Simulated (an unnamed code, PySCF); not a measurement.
C2H7BrOSi2 at 4 levels of theory: results, times and hardware

C2H7BrOSi2 (SMILES Br[SiH]1CC[SiH2]O1) has 13 atoms, and is taken here as neutral and with spin multiplicity 1. A run at the CCSD(T)/def2-SVP level (145 basis functions) needed 32 s in the unnamed code, on 4 threads of an Arm Neoverse V1.

Neighbour distances include: Si–Br 2.24 Å, Si–O 1.69 to 1.70 Å, Si–C 1.90 to 1.91 Å, C–C 1.55 Å. Single points, computed with the unnamed code. Each run used 4 threads of an Arm Neoverse V1.

Method   Basis                       Energy (hartree)  Correlation energy (hartree)  Wall time  Notes
MP2      def2-TZVPP (323 functions)  −3306.28733       −1.08914                      12 s       22 frozen orbitals
CCSD(T)  def2-SVP (145 functions)    −3305.44736       −0.96085                      32 s       22 frozen orbitals

No cost ratio is given, since the runs differ in settings.

Another geometry was used too. Neighbour distances include: Si–Br 2.20 Å, Si–O 1.62 to 1.65 Å, Si–C 1.90 to 1.91 Å, C–C 1.54 Å. TDDFT calculation with polarisability and fields on a grid, run with PySCF 2.14.0 (with in-house routines). Settings: def2-SVPD (208 functions); density fitting; PBE0 (6 singlets and 2 triplets). Result: lowest singlet excitation 6.86 eV, HOMO–LUMO gap 8.10 eV.

Neighbour distances include: Si–Br 2.20 Å, Si–O 1.62 to 1.65 Å, Si–C 1.90 to 1.91 Å, C–C 1.54 Å. Single point, run with the unnamed code. Settings: def2-SVP (145 functions); no search from other starts. r²SCAN-D4 took 2.5 s on 4 threads of an Arm Neoverse V1. Result: energy −3308.17005 hartree.

The CCSD(T)/def2-SVP run was launched with:
    dft run input.yaml --threads 4 --pin off --max-ram 7830MiB --events-out events.jsonl --progress --plain --runs-dir runs

Times are wall-clock times, each measured once on a host shared with other jobs, which makes it rough. The unnamed code was a development build of December 2026, and later builds may differ in speed. Unless noted, its times include a search for a lower state from other starts. Results belong to these settings; their convergence is not shown here.
